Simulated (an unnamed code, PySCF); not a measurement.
What PBE and CCSD(T) cost for CH5AlS

CH5AlS (SMILES C[S][AlH2]) has 8 atoms, and is taken here as neutral and with spin multiplicity 1. A run at the CCSD(T)/def2-QZVPP level (347 basis functions) took 9.5 s in the unnamed code, on one NVIDIA H100 GPU and 2 threads of an AMD EPYC 7R13 (Zen 3).

Neighbour distances: Al–S 2.17 Å, C–S 1.82 Å, Al–H 1.58 Å, C–H 1.09 Å. Single points, run with the unnamed code.

Method     Basis                       Energy (hartree)  Correlation energy (hartree)  HOMO–LUMO gap (eV)  Dipole (D)  Wall time  Hardware                                            Notes
BLYP-D4    def2-TZVPP (185 functions)  −681.77526        –                             4.04                –           1.3 s      2 threads, AMD EPYC 7R13 (Zen 3)
revPBE-D4  def2-TZVPP (185 functions)  −681.66898        –                             4.13                –           1.3 s      2 threads, AMD EPYC 7R13 (Zen 3)
B97M-V     def2-TZVPP (185 functions)  −681.63944        –                             4.54                –           5.5 s      2 threads, AMD EPYC 7R13 (Zen 3)
r²SCAN-D4  def2-TZVPP (185 functions)  −681.71042        –                             4.63                1.50        2.8 s      2 threads, AMD EPYC 7R13 (Zen 3)                    also forces
HSE06-D4   def2-TZVPP (185 functions)  −681.47250        –                             5.18                –           2.0 s      2 threads, AMD EPYC 7R13 (Zen 3)
PBE0-D4    def2-TZVPP (185 functions)  −681.48915        –                             5.94                –           1.8 s      2 threads, AMD EPYC 7R13 (Zen 3)
ωB97X-V    def2-TZVPP (185 functions)  −681.67975        –                             10.12               –           4.8 s      2 threads, AMD EPYC 7R13 (Zen 3)
B2PLYP     def2-TZVPP (185 functions)  −681.50564        –                             –                   –           2.9 s      2 threads, AMD EPYC 7R13 (Zen 3)                    11 frozen orbitals
RPA@PBE    def2-TZVPP (185 functions)  −681.03812        −0.78750                      –                   –           2.6 s      2 threads, AMD EPYC 7R13 (Zen 3)                    11 frozen orbitals
CCSD(T)    def2-TZVPP (185 functions)  −680.79003        −0.50101                      –                   –           3.2 s      1 × NVIDIA H100 + 2 threads, AMD EPYC 7R13 (Zen 3)  11 frozen orbitals
CCSD(T)    def2-QZVPP (347 functions)  −680.84084        −0.53146                      –                   –           9.5 s      1 × NVIDIA H100 + 2 threads, AMD EPYC 7R13 (Zen 3)  11 frozen orbitals

On like hardware and at like settings, PBE0-D4/def2-TZVPP took about 1.4 times as long as BLYP-D4/def2-TZVPP, B2PLYP/def2-TZVPP about 2.2 times and RPA@PBE/def2-TZVPP about 2.0 times. No ratio to BLYP-D4/def2-TZVPP is drawn for r²SCAN-D4/def2-TZVPP, CCSD(T)/def2-TZVPP or CCSD(T)/def2-QZVPP, since the runs differ in hardware or settings.

Neighbour distances: Al–S 2.17 Å, C–S 1.82 Å, Al–H 1.58 Å, C–H 1.09 Å. Single points, computed with PySCF 2.14.0. Settings: def2-SVPD (111 functions). Each one ran with 1 thread of an Intel Xeon Platinum 8488C (Sapphire Rapids).

Method   Energy (hartree)  Correlation energy (hartree)  HOMO–LUMO gap (eV)  Dipole (D)  Notes
PBE      −681.15442        –                             4.10                1.46
r²SCAN   −681.44894        –                             4.65                1.52
PBE0     −681.22451        –                             5.97                1.49
CCSD(T)  −680.45316        −0.42333                      –                   –           11 frozen orbitals

Another geometry was used too. Neighbour distances: Al–S 2.17 Å, C–S 1.83 Å, Al–H 1.58 Å, C–H 1.09 Å. Single points, computed with the unnamed code. Settings: def2-TZVP (135 functions); no search from other starts; started from an earlier run. Hardware for each run: 4 threads of an Arm Neoverse V2.

Method  Energy (hartree)  Correlation energy (hartree)  HOMO–LUMO gap (eV)  Wall time  Notes
PBE-D4  −681.42199        –                             4.09                0.80 s
HF      −680.28763        –                             11.22               0.40 s
MP2     −680.70737        −0.41974                      –                   0.60 s     11 frozen orbitals

No ratio to PBE-D4 is drawn for MP2, because of a start from an earlier run.

The CCSD(T)/def2-QZVPP run was launched with:
    dft run in.yaml --threads 2 --pin off --events-out ev --progress --plain --max-ram 22528MiB --backend cuda --devices 0, --max-vram 18GiB

Each time is the wall time of a single run on a shared host, where other jobs can slow it. Other jobs may have used the GPU too. The unnamed code was a development build of December 2026, and later builds may differ in speed. Unless noted, its times include a search for a lower state from other starts. Results belong to these settings; their convergence is not shown here.
